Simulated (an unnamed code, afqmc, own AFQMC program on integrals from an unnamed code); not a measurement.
HfCl at 13 levels of theory: results, times and hardware

HfCl has 2 atoms, and is taken here with a charge of +1 and with spin multiplicity 1. A run at the CCSDT(Q)/def2-TZVPP level (98 basis functions) finished in 40 s in the unnamed code, on one NVIDIA H100 GPU and 2 threads of an AMD EPYC 7R13 (Zen 3).

Neighbour distances: Hf–Cl 2.30 Å. Single points, run with the unnamed code. Settings: core potential.

Method    Basis                       Energy (hartree)  Correlation energy (hartree)  Wall time  Hardware                                            Notes
BLYP      def2-TZVPP (98 functions)   −507.92418        –                             21 s       1 thread, AMD EPYC 7R13 (Zen 3)                     unrestricted
PBE       def2-TZVPP (98 functions)   −507.76825        –                             16 s       1 thread, AMD EPYC 7R13 (Zen 3)                     unrestricted
r²SCAN    def2-TZVPP (98 functions)   −507.92802        –                             36 s       1 thread, AMD EPYC 7R13 (Zen 3)                     unrestricted
HF        def2-TZVPP (98 functions)   −506.75789        –                             8.0 s      1 thread, AMD EPYC 7R13 (Zen 3)                     unrestricted
B3LYP     def2-TZVPP (98 functions)   −507.96864        –                             7.5 s      1 thread, AMD EPYC 7R13 (Zen 3)                     unrestricted
PBE0      def2-TZVPP (98 functions)   −507.77065        –                             8.5 s      1 thread, AMD EPYC 7R13 (Zen 3)                     unrestricted
ωB97M-V   def2-TZVPP (98 functions)   −507.83769        –                             35 s       1 thread, AMD EPYC 7R13 (Zen 3)                     unrestricted
B2PLYP    def2-TZVPP (98 functions)   −507.64138        –                             13 s       1 thread, AMD EPYC 7R13 (Zen 3)                     9 frozen orbitals; unrestricted
RPA@PBE   def2-TZVPP (98 functions)   −507.15402        −0.42914                      24 s       1 thread, AMD EPYC 7R13 (Zen 3)                     9 frozen orbitals; unrestricted
CCSD(T)   def2-TZVPP (98 functions)   −507.02590        −0.28986                      4.3 s      1 thread, AMD EPYC 7R13 (Zen 3)                     9 frozen orbitals
CCSD(T)   def2-QZVPP (151 functions)  −507.06226        −0.31202                      4.6 s      1 × NVIDIA H100 + 1 thread, AMD EPYC 7R13 (Zen 3)   9 frozen orbitals
CCSDT(Q)  def2-TZVPP (98 functions)   −507.02668        −0.26878                      40 s       1 × NVIDIA H100 + 2 threads, AMD EPYC 7R13 (Zen 3)  9 frozen orbitals; unrestricted
CCSDTQ    def2-SVP (50 functions)     −506.78525        −0.19635                      4.4 min    1 × NVIDIA H100 + 1 thread, AMD EPYC 7R13 (Zen 3)   9 frozen orbitals; unrestricted

No ratio to PBE/def2-TZVPP is drawn for the higher levels, because of different hardware or settings or searches for a lower state. ⟨S²⟩ of the unrestricted determinant reaches 0.91, against 0.00 for a pure spin state. The T1 diagnostic reaches 0.063, so coupled cluster is less dependable here than usual.

The geometry is the same as above. Single point, run with afqmc (an in-house AFQMC program). Settings: def2-SVP (50 functions); 10 correlated electrons; integrals made beforehand. AFQMC/CISD (phaseless, with the CISD trial state; statistical error 0.12 millihartree) result: energy −506.78468 hartree.

The CCSDT(Q)/def2-TZVPP run was launched with:
    dft run in.yaml --threads 2 --pin off --events-out ev --progress --plain --max-ram 16896MiB --backend cuda --devices 0, --max-vram 18GiB

Each time is the wall time of a single run on a shared host, where other jobs can slow it. Other jobs may have used the GPU too. The times of the unnamed code are those of a development build of December 2026. Unless noted, its times include a search for a lower state from other starts. The results hold for the settings shown, and need not be converged.
